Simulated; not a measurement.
# Timings for Si4Te3: PBE, MP2 and more

Si4Te3 has 7 atoms, and is taken here with a charge of +1 and with spin multiplicity 2. A run at the MP2/def2-TZVP level (298 basis functions) finished in 40 s, on 4 threads of an Arm Neoverse V2, building on an earlier run. Every run below took under five minutes.

Neighbour distances: Si–Te 2.44 to 2.95 Å, Si–Si 2.40 to 2.61 Å. Single points, computed with an electronic-structure code. Settings: unrestricted; no search from other starts. Hardware for each run: 4 threads of an Arm Neoverse V2.

| Method | Basis | Energy (hartree) | Correlation energy (hartree) | Wall time | Notes |
| --- | --- | --- | --- | --- | --- |
| PBE-D4 | def2-TZVP (298 functions) | −1961.37315 | – | 14 s | core potential; started from an earlier run |
| revPBE-D4 | def2-TZVP (298 functions) | −1961.88757 | – | 14 s | core potential; started from an earlier run |
| r²SCAN-D4 | def2-TZVP (298 functions) | −1962.14023 | – | 35 s | core potential; started from an earlier run |
| HF | STO-3G (117 functions) | −20783.70211 | – | 7.5 s |  |
| PBE0-D4 | def2-TZVP (298 functions) | −1961.49900 | – | 53 s | core potential; started from an earlier run; also forces |
| r²SCANh-D4 | def2-TZVP (298 functions) | −1962.09474 | – | 64 s | core potential; started from an earlier run |
| MP2 | def2-TZVP (298 functions) | −1958.37520 | −1.83062 | 40 s | 32 frozen orbitals; core potential; started from an earlier run |

No ratio to PBE-D4/def2-TZVP is drawn for the higher levels, because of different settings or a start from an earlier run.

The MP2/def2-TZVP run was launched with `dft run in.yaml --threads 4 --pin off --events-out ev --progress --plain --max-ram 6963MiB`.

Times are wall-clock times, each measured once on a host shared with other jobs, which makes it rough. The program was a development build of December 2026, and later builds may differ in speed. Results belong to these settings; their convergence is not shown here.
